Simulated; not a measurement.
CH2Ga at 11 levels of theory: results, times and hardware

CH2Ga has 4 atoms, and is taken here as neutral and with spin multiplicity 2. A run at the CCSDT(Q)/cc-pVTZ level (101 basis functions) needed 29 s, on one NVIDIA H100 GPU and 2 threads of an AMD EPYC 7R13 (Zen 3).

Neighbour distances: Ga–C 1.97 Å, Ga–H 1.56 to 1.57 Å. Single points, computed with an electronic-structure code.

Method    Basis                       Energy (hartree)  Correlation energy (hartree)  Wall time  Hardware                                            Notes
PBE       cc-pVTZ (101 functions)     −1963.62527       –                             6.5 s      1 × NVIDIA H100 + 2 threads, AMD EPYC 7R13 (Zen 3)  unrestricted
r²SCAN    cc-pVTZ (101 functions)     −1963.94546       –                             7.5 s      1 × NVIDIA H100 + 2 threads, AMD EPYC 7R13 (Zen 3)  unrestricted
HF        cc-pVTZ (101 functions)     −1962.15032       –                             14 s       1 thread, AMD EPYC 7R13 (Zen 3)                     unrestricted
B3LYP     cc-pVTZ (101 functions)     −1964.03397       –                             3.6 s      1 × NVIDIA H100 + 2 threads, AMD EPYC 7R13 (Zen 3)  unrestricted
PBE0      cc-pVTZ (101 functions)     −1963.67223       –                             3.9 s      1 × NVIDIA H100 + 2 threads, AMD EPYC 7R13 (Zen 3)  unrestricted
ωB97M-V   cc-pVTZ (101 functions)     −1963.84783       –                             6.0 s      1 × NVIDIA H100 + 2 threads, AMD EPYC 7R13 (Zen 3)  unrestricted
B2PLYP    cc-pVTZ (101 functions)     −1963.52297       –                             3.3 s      1 × NVIDIA H100 + 2 threads, AMD EPYC 7R13 (Zen 3)  15 frozen orbitals; unrestricted
RPA@PBE   cc-pVTZ (101 functions)     −1962.47177       −0.36759                      6.0 s      1 × NVIDIA H100 + 2 threads, AMD EPYC 7R13 (Zen 3)  15 frozen orbitals; unrestricted
CCSD(T)   cc-pVTZ (101 functions)     −1962.34941       −0.21982                      18 s       1 × NVIDIA H100 + 2 threads, AMD EPYC 7R13 (Zen 3)  15 frozen orbitals; restricted open-shell
CCSD(T)   def2-QZVPP (206 functions)  −1962.36509       −0.22976                      22 min     1 thread, Intel Xeon 6975P-C (Granite Rapids)       15 frozen orbitals; restricted open-shell
CCSDT(Q)  cc-pVTZ (101 functions)     −1962.35128       −0.22168                      29 s       1 × NVIDIA H100 + 2 threads, AMD EPYC 7R13 (Zen 3)  15 frozen orbitals; restricted open-shell
CCSDTQ    cc-pVDZ (51 functions)      −1962.23684       −0.18716                      54 s       1 × NVIDIA H100 + 2 threads, AMD EPYC 7R13 (Zen 3)  15 frozen orbitals; restricted open-shell

No ratio to PBE/cc-pVTZ is drawn for the higher levels, because of different hardware or settings or searches for a lower state. ⟨S²⟩ of the unrestricted determinant reaches 1.51, against 0.75 for a pure spin state. CCSDT(Q)/cc-pVTZ lies 1.87 millihartree below CCSD(T)/cc-pVTZ.

The CCSDT(Q)/cc-pVTZ run was launched with:
    dft run in.yaml --threads 2 --pin off --events-out ev --progress --plain --max-ram 16896MiB --backend cuda --devices 0, --max-vram 18GiB

Each time is the wall time of a single run on a shared host, where other jobs can slow it. Other jobs may have used the GPU too. The times of the program are those of a development build of December 2026. Unless noted, its times include a search for a lower state from other starts. The results hold for the settings shown, and need not be converged.
